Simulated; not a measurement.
# C2H9ClP2Si2 at 3 levels of theory: results, times and hardware

C2H9ClP2Si2 (SMILES P[SiH]1P[SiH2]CC1Cl) has 16 atoms, and is taken here as neutral and with spin multiplicity 1. A run at the CCSD(T)/def2-SVP level (163 basis functions) finished in 35 s, on 4 threads of an Arm Neoverse V1. Every run below took under a minute.

Neighbour distances include: Si–P 2.27 to 2.30 Å, C–Cl 1.83 Å, Si–C 1.92 to 1.93 Å, C–C 1.53 Å. Single points, run with an electronic-structure code. Each run used 4 threads of an Arm Neoverse V1.
- MP2 (def2-TZVPP, 398 functions; 27 frozen orbitals): 16 s; energy −1801.01283 hartree, correlation energy −1.08790 hartree
- CCSD(T) (def2-SVP, 163 functions; 27 frozen orbitals): 35 s; energy −1800.21982 hartree, correlation energy −0.97904 hartree

No cost ratio is given, since the runs differ in settings.

Another geometry was used too. Neighbour distances include: Si–P 2.24 to 2.26 Å, C–Cl 1.79 Å, Si–C 1.92 to 1.93 Å, C–C 1.51 Å. Single point, computed with an electronic-structure code. Settings: def2-SVP (163 functions); no search from other starts. r²SCAN-D4 took 2.9 s on 4 threads of an Arm Neoverse V1. Result: energy −1802.77680 hartree.

The CCSD(T)/def2-SVP run was launched with `dft run input.yaml --threads 4 --pin off --max-ram 7830MiB --events-out events.jsonl --progress --plain --runs-dir runs`.

Each time is the wall time of a single run on a host shared with other jobs, which makes it rough. The times of the program are those of a development build of December 2026. Unless noted, its times include a search for a lower state from other starts. Results belong to these settings; their convergence is not shown here.
